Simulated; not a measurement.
# CH5InSi2: results and run times by method

CH5InSi2 has 9 atoms, and is taken here as neutral and with spin multiplicity 1. A run at the r²SCAN-D4/def2-SVP level (101 basis functions) needed 1.6 s, on 2 threads of an Intel Xeon Platinum 8375C (Ice Lake). Every run below took under ten seconds.

Neighbour distances include: In–Si 2.85 Å, Si–C 1.76 to 1.89 Å, In–H 2.15 Å, Si–H 1.46 to 1.53 Å. Single points, computed with an electronic-structure code. Hardware for each run: 2 threads of an Intel Xeon Platinum 8375C (Ice Lake).

| Method | Basis | Energy (hartree) | HOMO–LUMO gap (eV) | Wall time | Notes |
| --- | --- | --- | --- | --- | --- |
| r²SCAN-D4 | def2-SVP (101 functions) | −809.87723 | 1.51 | 1.6 s | no search from other starts; core potential |
| HF | STO-3G (55 functions) | −6294.12860 | – | 0.70 s |  |

No cost ratio is given, since the runs differ in settings.

The r²SCAN-D4/def2-SVP run was launched with `dft run input.yaml --threads 2 --pin off --max-ram 4350MiB --events-out events.jsonl --progress --plain --runs-dir runs`.

Each time is the wall time of a single run on a host shared with other jobs, which makes it rough. The times of the program are those of a development build of December 2026. Unless noted, its times include a search for a lower state from other starts. The results hold for the settings shown, and need not be converged.
